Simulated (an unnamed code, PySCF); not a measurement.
# The cost of calculations on C4H7ClO

C4H7ClO (SMILES COC(C)=CCl) has 13 atoms, and is taken here as neutral and with spin multiplicity 1.

Neighbour distances: C–Cl 1.72 Å, C–O 1.37 to 1.41 Å, C–C 1.33 to 1.50 Å, C–H 1.08 to 1.09 Å. Single points, computed with the unnamed code. Hardware for each run: 2 threads of an Intel Xeon at 2.7 GHz.

| Method | Basis | Energy (hartree) | Wall time | Notes |
| --- | --- | --- | --- | --- |
| r²SCAN-D4 | def2-SVP (123 functions) | −691.54296 | 1.7 s | no search from other starts |
| HF | STO-3G (41 functions) | −682.07680 | 0.30 s |  |

No ratio is drawn from the two times, since the runs differ in settings.

Another geometry was used too. Neighbour distances: C–Cl 1.73 Å, C–O 1.36 to 1.41 Å, C–C 1.33 to 1.50 Å, C–H 1.07 to 1.09 Å. NMR calculation with field gradients, run with PySCF 2.14.0 (with in-house routines). Settings: 6-311G** (158 functions); density fitting; PBE0. Result: mean C shielding 105.8 ppm, mean H shielding 28.97 ppm, HOMO–LUMO gap 7.18 eV.

The r²SCAN-D4/def2-SVP run was launched with `dft run input.yaml --threads 2 --pin off --max-ram 4350MiB --events-out events.jsonl --progress --plain --runs-dir runs`.

Times are wall-clock times, each measured once on a host shared with other jobs, which makes it rough. The unnamed code was a development build of December 2026, and later builds may differ in speed. Unless noted, its times include a search for a lower state from other starts. The results hold for the settings shown, and need not be converged.
